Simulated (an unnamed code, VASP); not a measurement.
# Si11AsO24 at 4 levels of theory: results, times and hardware

The system is a supercell of composition Si11AsO24. A run at the HSE06 level (36 atoms, 1×1×1 shifted k mesh) took 72 s in the unnamed code, on 8 threads of an Intel Xeon at 2.7 GHz, building on an earlier run.

Cell: 36 atoms, edges of 7.454, 7.454 and 10.042 Å, angles of 70.3°, 70.3° and 71.4°, 13.36 Å³ per atom. Single points with forces, run with the unnamed code. Settings: a 1×1×1 shifted k mesh; spin-polarised; total moment held. Hardware for each run: 8 threads of an Intel Xeon at 2.7 GHz.

| Method | Basis | Gap (eV) | Largest force (eV/Å) | Net moment (μB) | Wall time | Notes |
| --- | --- | --- | --- | --- | --- | --- |
| PBE | PAW (an earlier set), 550 eV | 0.83 | 0.016 | 1.00 | 10 s |  |
| r²SCAN | PAW (an earlier set), 500 eV | 1.48 | 0.448 | 1.00 | 17 s |  |
| HSE06 | PAW (an earlier set), 420 eV | 2.41 | 0.615 | 1.00 | 72 s | started from an earlier run; also populations, field gradients and analysis of states |

No ratio to PBE is drawn for r²SCAN or HSE06, since the runs differ in settings.

The cell is the same as above. Single points with forces, stress and populations, run with VASP 6.6.1. Settings: a 1×1×1 shifted k mesh; spin-polarised; symmetry off; total moment held. Each one ran with 1 MPI rank on an AMD EPYC (Zen 5).

| Method | Basis | Pressure (GPa) | Largest force (eV/Å) | Net moment (μB) | Notes |
| --- | --- | --- | --- | --- | --- |
| LDA | PAW (As, O, Si), 520 eV | −6.0 | 0.352 | 1.00 |  |
| r²SCAN | PAW (As, O, Si), 580 eV | −5.0 | 0.368 | 1.00 |  |
| HSE06 | PAW (As, O, Si), 520 eV | −5.3 | 0.517 | 1.00 | PRECFOCK = Fast; also field gradients |

The HSE06 (unnamed code) run was launched with `dft run input.yaml --threads 8 --pin off --max-ram 19783MiB --backend cpu --events-out ev --progress --plain --runs-dir out`.

Times are wall-clock times, each measured once on a shared host, where other jobs can slow it. The times of the unnamed code are those of a development build of December 2026. With spin, its times can include a search for a lower state. Gaps lie between the cell's highest filled and lowest empty level on the k mesh. The 1×1×1 mesh is coarse, and a denser one would cost more. Results belong to these settings; their convergence is not shown here.
